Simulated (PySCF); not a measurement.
Timings for C8H21BPSe: PBE0 and B3LYP

C8H21BPSe (SMILES [BH3-]P(=[Se])(C(C)(C)C)C(C)(C)C) has 32 atoms, and is taken here with a charge of −1 and with spin multiplicity 1. An NMR calculation at the B3LYP/pcSseg-1 level (323 basis functions) finished in 1.8 min in PySCF, on 1 thread of an Arm Neoverse V2. Every run below took under five minutes.

Neighbour distances include: P–Se 2.17 Å, C–P 1.91 to 1.92 Å, B–P 1.95 Å, C–C 1.52 to 1.53 Å. NMR calculations, run with PySCF 2.14.0 (with in-house routines). Settings: pcSseg-1 (323 functions); density fitting. Each run used 1 thread of an Arm Neoverse V2.

Method  Mean C shielding (ppm)  Mean H shielding (ppm)  HOMO–LUMO gap (eV)  Wall time  Notes
B3LYP   146.0                   30.11                   5.17                1.8 min
PBE0    152.2                   30.01                   5.71                2.1 min    also field gradients

No cost ratio is given, since the runs differ in settings.

Times are wall-clock times, each measured once on a host shared with other jobs, which makes it rough. The results hold for the settings shown, and need not be converged.
